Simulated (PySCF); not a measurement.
# Timings for SiNH3: HF, CCSD(T) and more

SiNH3 has 5 atoms, and is taken here with a charge of −1 and with spin multiplicity 2. A run at the CCSD(T)/ma-def2-TZVP level (94 basis functions) took 72 s in PySCF, on 1 thread of an Intel Xeon at 2.8 GHz. Every run below took under five minutes.

Neighbour distances: Si–N 1.80 Å, Si–H 1.49 Å. Single points, computed with PySCF 2.14.0 (with in-house routines). Settings: ma-def2-TZVP (94 functions); unrestricted. Each one ran with 1 thread of an Intel Xeon at 2.8 GHz.

| Method | Energy (hartree) | Correlation energy (hartree) | Wall time | Notes |
| --- | --- | --- | --- | --- |
| HF | −345.07762 | – | 0.58 s | density fitting |
| ωB97X-D3(BJ) | −346.04104 | – | 2.2 s | density fitting |
| MP2 | −345.38582 | −0.30817 | 1.9 s | 6 frozen orbitals |
| CCSD(T) | −345.43223 | −0.35457 | 72 s | 6 frozen orbitals |

No ratio to HF is drawn for ωB97X-D3(BJ), MP2 or CCSD(T), because of different settings or a very short run. MP2 gives 87 % of the correlation energy of CCSD(T).

Times are wall-clock times, each measured once on a host shared with other jobs, which makes it rough. Results belong to these settings; their convergence is not shown here.
